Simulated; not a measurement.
# Timings for C: PBE, r²SCAN and more

The system is a periodic cell of composition C. A relaxation of cell and atoms at the r²SCAN level (60 atoms, 4×4×4 k mesh) took 71 s, on 8 threads of an Intel Xeon 6975P-C (Granite Rapids).

Starting cell: 60 atoms, space group Fm-3, edges of 10.065 Å, angles of 60°, 12.02 Å³ per atom. Relaxations of cell and atoms, computed with an electronic-structure code. Settings: a 4×4×4 k mesh; no spin polarisation. Each run used 8 threads of an Intel Xeon 6975P-C (Granite Rapids).

| Method | Basis | Relaxed volume (Å³/atom) | Gap (eV) | Wall time |
| --- | --- | --- | --- | --- |
| LDA | PAW, 420 eV | 11.55 | 1.04 | 60 s |
| PBE | PAW, 420 eV | 14.48 | 1.42 | 2.1 min |
| r²SCAN | PAW, 500 eV | 12.78 | 1.39 | 71 s |

No ratio to PBE is drawn for r²SCAN, since the runs differ in settings.

The r²SCAN run was launched with `dft run input.yaml --threads 8 --pin off --max-ram 22528MiB --backend cpu --events-out ev --progress --plain --runs-dir out`.

Each time is the wall time of a single run on a shared host, where other jobs can slow it. The times of the program are those of a development build of December 2026. Gaps are read on the k mesh, which can miss the band edges. The results hold for the settings shown, and need not be converged.
